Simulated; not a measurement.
# How long does HSE06 take for ScSi11O24?

The system is a supercell of composition ScSi11O24 with a charge of +1 per cell. A run at the HSE06 level (36 atoms, 1×1×1 shifted k mesh) took 5.1 min, on 8 threads of an Intel Xeon at 2.5 GHz (Skylake/Cascade Lake), building on an earlier run. Every run below took under ten minutes.

Cell: 36 atoms, edges of 7.454, 7.454 and 10.042 Å, angles of 70.3°, 70.3° and 71.4°, 13.36 Å³ per atom. Single points with forces, computed with an electronic-structure code. Settings: a 1×1×1 shifted k mesh; spin-polarised; total moment held. Each run used 8 threads of an Intel Xeon at 2.5 GHz (Skylake/Cascade Lake).
- LDA (plane waves to 420 eV with PAW (an earlier set)): 14 s; gap 0.09 eV, largest force 0.402 eV/Å, net moment 2.00 μB
- PBE (plane waves to 550 eV with PAW (an earlier set)): 24 s; gap 0.11 eV, largest force 0.028 eV/Å, net moment 2.00 μB
- r²SCAN (plane waves to 500 eV with PAW (an earlier set)): 40 s; gap 0.17 eV, largest force 0.533 eV/Å, net moment 2.00 μB
- HSE06 (plane waves to 420 eV with PAW (an earlier set); started from an earlier run; also populations, field gradients and analysis of states): 5.1 min; gap 0.67 eV, largest force 1.715 eV/Å, net moment 2.00 μB

No ratio to PBE is drawn for r²SCAN or HSE06, since the runs differ in settings. The gap is 0.58 eV wider with HSE06 than with LDA. At one k point in this cell, the results of HSE06 may be off.

The HSE06 run was launched with `dft run input.yaml --threads 8 --pin off --max-ram 19783MiB --backend cpu --events-out ev --progress --plain --runs-dir out`.

Times are wall-clock times, each measured once on a shared host, where other jobs can slow it. The times of the program are those of a development build of December 2026. With spin, its times can include a search for a lower state. Gaps lie between the cell's highest filled and lowest empty level on the k mesh. The 1×1×1 mesh is coarse, and a denser one would cost more. The results hold for the settings shown, and need not be converged.
